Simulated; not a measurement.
# How long does CCSD(T) take for CH2B?

CH2B has 4 atoms, and is taken here with a charge of +1 and with spin multiplicity 1. A run at the CCSD(T)/def2-QZVPPD level (192 basis functions) needed 12 s, on one NVIDIA H100 GPU and 1 thread of an AMD EPYC 7R13 (Zen 3). Every run below took under a minute.

Neighbour distances: B–C 1.38 Å, C–H 1.09 Å. Single points, run with an electronic-structure code.

| Method | Basis | Energy (hartree) | Correlation energy (hartree) | Wall time | Hardware | Notes |
| --- | --- | --- | --- | --- | --- | --- |
| PBE | cc-pVTZ (88 functions) | −63.56207 | – | 3.5 s | 1 thread, AMD EPYC 7R13 (Zen 3) | unrestricted |
| r²SCAN | cc-pVTZ (88 functions) | −63.62733 | – | 10 s | 1 thread, AMD EPYC 7R13 (Zen 3) | unrestricted |
| HF | cc-pVTZ (88 functions) | −63.29742 | – | 0.88 s | 1 thread, AMD EPYC 7R13 (Zen 3) | unrestricted |
| B3LYP | cc-pVTZ (88 functions) | −63.67175 | – | 4.6 s | 1 thread, AMD EPYC 7R13 (Zen 3) | unrestricted |
| PBE0 | cc-pVTZ (88 functions) | −63.57736 | – | 3.1 s | 1 thread, AMD EPYC 7R13 (Zen 3) | unrestricted |
| ωB97M-V | cc-pVTZ (88 functions) | −63.62662 | – | 13 s | 1 thread, AMD EPYC 7R13 (Zen 3) | unrestricted |
| B2PLYP | cc-pVTZ (88 functions) | −63.60176 | – | 5.5 s | 1 thread, AMD EPYC 7R13 (Zen 3) | 2 frozen orbitals; unrestricted |
| RPA@PBE | cc-pVTZ (88 functions) | −63.63375 | −0.35221 | 5.5 s | 1 thread, AMD EPYC 7R13 (Zen 3) | 2 frozen orbitals; unrestricted |
| CCSD(T) | cc-pVTZ (88 functions) | −63.48313 | −0.28570 | 5.5 s | 1 thread, AMD EPYC 7R13 (Zen 3) | 2 frozen orbitals |
| CCSD(T) | def2-QZVPPD (192 functions) | −63.49741 | −0.29552 | 12 s | 1 × NVIDIA H100 + 1 thread, AMD EPYC 7R13 (Zen 3) | 2 frozen orbitals |

No ratio to PBE/cc-pVTZ is drawn for the higher levels, because of different hardware or settings or searches for a lower state. ⟨S²⟩ of the unrestricted determinant reaches 1.01, against 0.00 for a pure spin state.

The CCSD(T)/def2-QZVPPD run was launched with `dft run in.yaml --threads 1 --pin off --events-out ev --progress --plain --max-ram 24576MiB --backend cuda --devices 0, --max-vram 18GiB`.

Times are wall-clock times, each measured once on a shared host, where other jobs can slow it. Other jobs may have used the GPU too. The times of the program are those of a development build of December 2026. Unless noted, its times include a search for a lower state from other starts. Results belong to these settings; their convergence is not shown here.
